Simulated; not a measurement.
# What r²SCAN and CCSD(T) cost for C6H8BCl

C6H8BCl (SMILES C=C1BC=CCC1Cl) has 16 atoms, and is taken here as neutral and with spin multiplicity 1. A run at the CCSD(T)/def2-SVP level (156 basis functions) finished in 46 s, on 4 threads of an Arm Neoverse V1.

Neighbour distances include: C–Cl 1.82 Å, C–C 1.35 to 1.53 Å, B–C 1.54 to 1.56 Å, C–H 1.09 to 1.11 Å. Single points, run with an electronic-structure code. Each one ran with 4 threads of an Arm Neoverse V1.

| Method | Basis | Energy (hartree) | Correlation energy (hartree) | Wall time | Notes |
| --- | --- | --- | --- | --- | --- |
| MP2 | def2-TZVPP (371 functions) | −717.37448 | −1.25060 | 14 s | 12 frozen orbitals |
| CCSD(T) | def2-SVP (156 functions) | −716.81266 | −1.12495 | 46 s | 12 frozen orbitals |

No ratio is drawn from the two times, since the runs differ in settings.

Another geometry was used too. Neighbour distances include: C–Cl 1.80 Å, C–C 1.33 to 1.53 Å, B–C 1.54 to 1.56 Å, C–H 1.08 to 1.10 Å. Single point, run with an electronic-structure code. Settings: def2-SVP (156 functions); no search from other starts. r²SCAN-D4 took 2.4 s on 4 threads of an Arm Neoverse V1. Result: energy −717.94686 hartree.

The CCSD(T)/def2-SVP run was launched with `dft run input.yaml --threads 4 --pin off --max-ram 7830MiB --events-out events.jsonl --progress --plain --runs-dir runs`.

Times are wall-clock times, each measured once on a shared host, where other jobs can slow it. The program was a development build of December 2026, and later builds may differ in speed. Unless noted, its times include a search for a lower state from other starts. Results belong to these settings; their convergence is not shown here.
